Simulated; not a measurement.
What PBE and CCSD(T) cost for C2H6Cl4OZr

C2H6Cl4OZr has 14 atoms, and is taken here as neutral and with spin multiplicity 1. A run at the CCSD(T)/def2-TZVPP level needed 27 s, on one NVIDIA H100 GPU and 4 threads of an AMD EPYC 7R13 (Zen 3).

Neighbour distances: Zr–Cl 2.34 to 2.36 Å, Zr–O 2.37 Å, C–O 1.42 Å, C–H 1.10 Å. Single points, run with an electronic-structure code. Settings: def2-TZVPP; core potential.

Method     Energy (hartree)  Dipole (D)  Wall time  Hardware                                                Notes
LDA        −2036.01264       5.30        2.2 s      8 threads, Intel Xeon Platinum 8488C (Sapphire Rapids)  also forces
PBE-D4     −2042.43604       5.28        3.0 s      8 threads, Intel Xeon Platinum 8488C (Sapphire Rapids)  also forces
B97M-V     −2042.87774       5.43        11 s       8 threads, Intel Xeon Platinum 8488C (Sapphire Rapids)  also forces
r²SCAN-D4  −2043.18180       5.49        5.2 s      8 threads, Intel Xeon Platinum 8488C (Sapphire Rapids)  also forces
B3LYP-D4   −2043.46008       5.52        7.5 s      8 threads, Intel Xeon Platinum 8488C (Sapphire Rapids)  also forces
PBE0-D4    −2042.56924       5.53        7.7 s      8 threads, Intel Xeon Platinum 8488C (Sapphire Rapids)  also forces
ωB97M-V    −2043.11238       5.61        14 s       8 threads, Intel Xeon Platinum 8488C (Sapphire Rapids)  also forces
PBE-QIDH   −2042.15082       –           8.6 s      8 threads, Intel Xeon Platinum 8488C (Sapphire Rapids)
MP2        −2040.78432       –           6.5 s      8 threads, Intel Xeon Platinum 8488C (Sapphire Rapids)
CCSD(T)    −2040.93970       –           27 s       1 × NVIDIA H100 + 4 threads, AMD EPYC 7R13 (Zen 3)

On like hardware and at like settings, r²SCAN-D4 took about 1.7 times as long as PBE-D4, and ωB97M-V about 4.6 times. No ratio to PBE-D4 is drawn for PBE-QIDH, MP2 or CCSD(T), since the runs differ in hardware or settings.

The MP2 run was launched with:
    dft run input.yaml --threads 8 --pin off --max-ram 18432MiB --backend cpu --events-out ev --progress --plain --runs-dir out

Each time is the wall time of a single run on a shared host, where other jobs can slow it. Other jobs may have used the GPU too. The times of the program are those of a development build of December 2026. Unless noted, its times include a search for a lower state from other starts. The results hold for the settings shown, and need not be converged.
